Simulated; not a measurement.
# Timings for C10H26GeN2: PBE, CCSD(T) and more

C10H26GeN2 has 39 atoms, and is taken here as neutral and with spin multiplicity 1. A run at the CCSD(T)/def2-SVP level (330 basis functions) took 37 s, on one NVIDIA H100 GPU and 2 threads of an AMD EPYC 7R13 (Zen 3), building on an earlier run. Every run below took under a minute.

Neighbour distances include: Ge–N 1.86 Å, Ge–C 1.97 Å, C–N 1.45 Å, C–C 1.53 to 1.54 Å. Single points, computed with an electronic-structure code. Settings: no search from other starts. Each run used one NVIDIA H100 GPU and 2 threads of an AMD EPYC 7R13 (Zen 3).

| Method | Basis | Energy (hartree) | Correlation energy (hartree) | HOMO–LUMO gap (eV) | Dipole (D) | Wall time | Notes |
| --- | --- | --- | --- | --- | --- | --- | --- |
| PBE-D4 | def2-SVP (330 functions) | −2581.63941 | – | 4.69 | – | 4.2 s | started from an earlier run |
| r²SCAN-D4 | def2-TZVP (576 functions) | −2583.12158 | – | 5.14 | 0.48 | 12 s | density fitting; started from an earlier run; also forces |
| HF | 6-31G (187 functions) | −2577.55236 | – | 13.58 | – | 2.4 s |  |
| B3LYP-D4 | 6-31G (187 functions) | −2582.90085 | – | 6.55 | – | 4.0 s |  |
| PBE0-D4 | def2-SVP (330 functions) | −2581.78784 | – | 6.84 | – | 3.0 s | started from an earlier run |
| ωB97M-V | def2-TZVP (576 functions) | −2583.03780 | – | 10.12 | – | 54 s | density fitting; started from an earlier run |
| MP2 | def2-TZVP (576 functions) | −2580.66291 | −2.39353 | – | – | 8.0 s | 21 frozen orbitals; started from an earlier run |
| RPA@PBE | def2-TZVP (576 functions) | −2582.05373 | −3.93266 | – | – | 12 s | 21 frozen orbitals; started from an earlier run |
| CCSD(T) | def2-SVP (330 functions) | −2579.71995 | −2.25006 | – | – | 37 s | 21 frozen orbitals; started from an earlier run |

No ratio to PBE-D4/def2-SVP is drawn for the higher levels, because of different settings or a start from an earlier run.

The CCSD(T)/def2-SVP run was launched with `dft run in.yaml --threads 2 --pin off --events-out ev --progress --plain --max-ram 22528MiB --backend cuda --devices 0, --max-vram 18GiB`.

Times are wall-clock times, each measured once on a host shared with other jobs, which makes it rough. Other jobs may have used the GPU too. The program was a development build of December 2026, and later builds may differ in speed. Results belong to these settings; their convergence is not shown here.
